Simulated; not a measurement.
# How long does PBE0 take for Si2H3OClF2?

Si2H3OClF2 (SMILES F[SiH](F)O[SiH2]Cl) has 9 atoms, and is taken here as neutral and with spin multiplicity 3, which need not be its ground state. A run at the PBE0/def2-SVPD level (168 basis functions) needed 38 s, on 2 threads of an Intel Xeon Platinum 8259CL (Cascade Lake).

Neighbour distances: Si–Cl 2.06 Å, Si–F 1.61 Å, Si–O 1.63 to 1.66 Å, Si–H 1.47 to 1.48 Å. Single point, computed with an electronic-structure code. Settings: def2-SVPD (168 functions); unrestricted. PBE0 took 38 s on 2 threads of an Intel Xeon Platinum 8259CL (Cascade Lake). Result: energy −1314.71705 hartree.

Another geometry was used too. Neighbour distances: Si–Cl 2.05 Å, Si–F 1.58 Å, Si–O 1.61 to 1.63 Å, Si–H 1.46 to 1.48 Å. Single point, computed with an electronic-structure code. Settings: STO-3G (45 functions); unrestricted; density fitting. PBE-QIDH (18 frozen orbitals) took 3.4 s on 4 threads of an Intel Xeon Platinum 8175M (Skylake). Result: energy −1298.94299 hartree.

The PBE0/def2-SVPD run was launched with `dft run input.yaml --threads 2 --pin off --max-ram 4350MiB --events-out events.jsonl --progress --plain --runs-dir runs`.

Times are wall-clock times, each measured once on a host shared with other jobs, which makes it rough. The times of the program are those of a development build of December 2026. Unless noted, its times include a search for a lower state from other starts. Results belong to these settings; their convergence is not shown here.
